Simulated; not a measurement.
# How long does CCSD(T) take for AlB2H5O?

AlB2H5O has 9 atoms, and is taken here as neutral and with spin multiplicity 1. A run at the CCSD(T)/def2-TZVPP level (205 basis functions) took 45 s, on 2 threads of an Intel Xeon Platinum 8259CL (Cascade Lake). Every run below took under a minute.

Neighbour distances: Al–B 2.13 Å, B–O 1.32 to 1.46 Å, Al–H 1.59 to 1.70 Å, B–H 1.20 to 1.40 Å. Single points, run with an electronic-structure code. Settings: def2-TZVPP (205 functions). Each run used 2 threads of an Intel Xeon Platinum 8259CL (Cascade Lake).
- PBE-D4: 2.6 s; energy −370.12157 hartree
- r²SCAN-D4: 4.2 s; energy −370.32460 hartree
- B3LYP-D4: 3.1 s; energy −370.47593 hartree
- PBE0-D4: 3.1 s; energy −370.15796 hartree, HOMO–LUMO gap 4.48 eV
- ωB97M-V: 9.0 s; energy −370.35004 hartree
- CCSD(T) (8 frozen orbitals): 45 s; energy −369.71788 hartree, correlation energy −0.59357 hartree

On like hardware and at like settings, r²SCAN-D4 took about 1.6 times as long as PBE-D4, ωB97M-V about 3.5 times and CCSD(T) about 17 times.

The CCSD(T) run was launched with `dft run in.yaml --threads 2 --pin off --events-out ev --progress --plain --max-ram 4352MiB`.

Each time is the wall time of a single run on a shared host, where other jobs can slow it. The program was a development build of December 2026, and later builds may differ in speed. Unless noted, its times include a search for a lower state from other starts. Results belong to these settings; their convergence is not shown here.
